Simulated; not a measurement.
What PBE and CCSD(T) cost for MgSiNH5

MgSiNH5 has 8 atoms, and is taken here as neutral and with spin multiplicity 1. A run at the CCSD(T)/def2-TZVPP level (175 basis functions) finished in 50 s, on 2 threads of an Arm Neoverse V2. Every run below took under a minute.

Neighbour distances: Mg–Si 2.46 Å, Mg–N 2.23 Å, Si–H 1.58 Å, N–H 1.02 Å. Single points, run with an electronic-structure code. Settings: def2-TZVPP (175 functions). Hardware for each run: 2 threads of an Arm Neoverse V2.

Method     Energy (hartree)  Correlation energy (hartree)  HOMO–LUMO gap (eV)  Wall time  Notes
PBE-D4     −546.98784        –                             –                   2.0 s
r²SCAN-D4  −547.23787        –                             –                   4.1 s
B3LYP-D4   −547.38187        –                             –                   2.9 s
PBE0-D4    −547.03394        –                             3.07                2.6 s
ωB97M-V    −547.25399        –                             –                   9.0 s
CCSD(T)    −546.50869        −0.63085                      –                   50 s       7 frozen orbitals

On like hardware and at like settings, r²SCAN-D4 took about 2.0 times as long as PBE-D4, ωB97M-V about 4.5 times and CCSD(T) about 25 times.

The CCSD(T) run was launched with:
    dft run in.yaml --threads 2 --pin off --events-out ev --progress --plain --max-ram 4352MiB

Each time is the wall time of a single run on a shared host, where other jobs can slow it. The times of the program are those of a development build of December 2026. Unless noted, its times include a search for a lower state from other starts. Results belong to these settings; their convergence is not shown here.
